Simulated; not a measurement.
Timings for BSiH3O2: PBE, CCSD(T) and more

BSiH3O2 has 7 atoms, and is taken here with a charge of +1 and with spin multiplicity 2. A run at the CCSD(T)/def2-TZVPP level (177 basis functions) took 2.5 min, on 2 threads of an Arm Neoverse V1.

Neighbour distances include: Si–O 1.63 to 1.73 Å, B–Si 1.88 Å, B–O 1.35 Å, Si–H 1.48 Å. Single points, run with an electronic-structure code. Settings: unrestricted. Each run used 2 threads of an Arm Neoverse V1.

Method     Basis                       Energy (hartree)  Correlation energy (hartree)  Wall time  Notes
PBE-D4     def2-TZVPP (177 functions)  −466.06061        –                             3.8 s
r²SCAN-D4  def2-TZVPP (177 functions)  −466.29152        –                             7.0 s
B3LYP-D4   def2-TZVPP (177 functions)  −466.43284        –                             4.7 s
PBE0-D4    def2-TZVPP (177 functions)  −466.08544        –                             4.4 s
ωB97M-V    def2-TZVPP (177 functions)  −466.32594        –                             14 s
B2PLYP     def2-TZVPP (177 functions)  −466.16414        –                             8.5 s      8 frozen orbitals
MP2        def2-QZVPP (331 functions)  −465.65152        −0.70557                      24 s       8 frozen orbitals
CCSD(T)    def2-TZVPP (177 functions)  −465.63023        −0.70198                      2.5 min    8 frozen orbitals

No ratio to PBE-D4/def2-TZVPP is drawn for the higher levels, because of different settings or searches for a lower state.

The CCSD(T)/def2-TZVPP run was launched with:
    dft run in.yaml --threads 2 --pin off --events-out ev --progress --plain --max-ram 4352MiB

Times are wall-clock times, each measured once on a host shared with other jobs, which makes it rough. The program was a development build of December 2026, and later builds may differ in speed. Unless noted, its times include a search for a lower state from other starts. Results belong to these settings; their convergence is not shown here.
